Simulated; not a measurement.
# How long does CCSD(T) take for CH2SiTe?

CH2SiTe has 5 atoms, and is taken here as neutral and with spin multiplicity 1. A run at the CCSD(T)/def2-TZVPP level (151 basis functions) finished in 34 s, on 2 threads of an Arm Neoverse V1. Every run below took under a minute.

Neighbour distances include: Si–Te 2.42 Å, C–Te 2.31 Å, Si–C 1.66 Å, Si–H 1.48 Å. Single points, computed with an electronic-structure code. Settings: def2-TZVPP (151 functions); core potential. Hardware for each run: 2 threads of an Arm Neoverse V1.

| Method | Energy (hartree) | Correlation energy (hartree) | HOMO–LUMO gap (eV) | Wall time | Notes |
| --- | --- | --- | --- | --- | --- |
| PBE-D4 | −596.54753 | – | – | 2.1 s |  |
| r²SCAN-D4 | −596.79942 | – | – | 3.6 s |  |
| B3LYP-D4 | −596.86062 | – | – | 2.4 s |  |
| PBE0-D4 | −596.58759 | – | 3.09 | 2.5 s |  |
| ωB97M-V | −596.67404 | – | – | 9.0 s |  |
| CCSD(T) | −595.62918 | −0.76106 | – | 34 s | 10 frozen orbitals |

With matching settings and hardware, r²SCAN-D4 took about 1.7 times as long as PBE-D4, ωB97M-V about 4.4 times and CCSD(T) about 17 times.

The CCSD(T) run was launched with `dft run in.yaml --threads 2 --pin off --events-out ev --progress --plain --max-ram 4352MiB`.

Times are wall-clock times, each measured once on a shared host, where other jobs can slow it. The times of the program are those of a development build of December 2026. Unless noted, its times include a search for a lower state from other starts. Results belong to these settings; their convergence is not shown here.
